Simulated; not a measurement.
# Cr3N3 at 3 levels of theory: results, times and hardware

Cr3N3 has 6 atoms, and is taken here with a charge of −1 and with spin multiplicity 1. A run at the PBE0-D4/def2-TZVPD level (255 basis functions) finished in 94 s, on 4 threads of an Intel Xeon Platinum 8581C (Emerald Rapids). Every run below took under five minutes.

Neighbour distances: Cr–Cr 2.57 to 2.69 Å, Cr–N 1.71 to 2.16 Å, N–N 1.20 Å. Single points, run with an electronic-structure code. Settings: def2-TZVPD (255 functions); no search from other starts. Each run used 4 threads of an Intel Xeon Platinum 8581C (Emerald Rapids).

| Method | Energy (hartree) | HOMO–LUMO gap (eV) | Wall time | Notes |
| --- | --- | --- | --- | --- |
| PBE-D4 | −3296.82085 | – | 9.5 s | started from an earlier run |
| r²SCAN-D4 | −3297.41004 | 0.18 | 40 s | started from an earlier run |
| PBE0-D4 | −3296.63700 | 1.88 | 94 s |  |

No ratio to PBE-D4 is drawn for r²SCAN-D4 or PBE0-D4, because of different settings or a start from an earlier run. The highest filled level lies above zero in at least one run, where the extra charge is then held only by the finite basis.

The PBE0-D4 run was launched with `dft run in.yaml --threads 4 --pin off --events-out ev --progress --plain --max-ram 4787MiB`.

Each time is the wall time of a single run on a shared host, where other jobs can slow it. The program was a development build of December 2026, and later builds may differ in speed. Results belong to these settings; their convergence is not shown here.
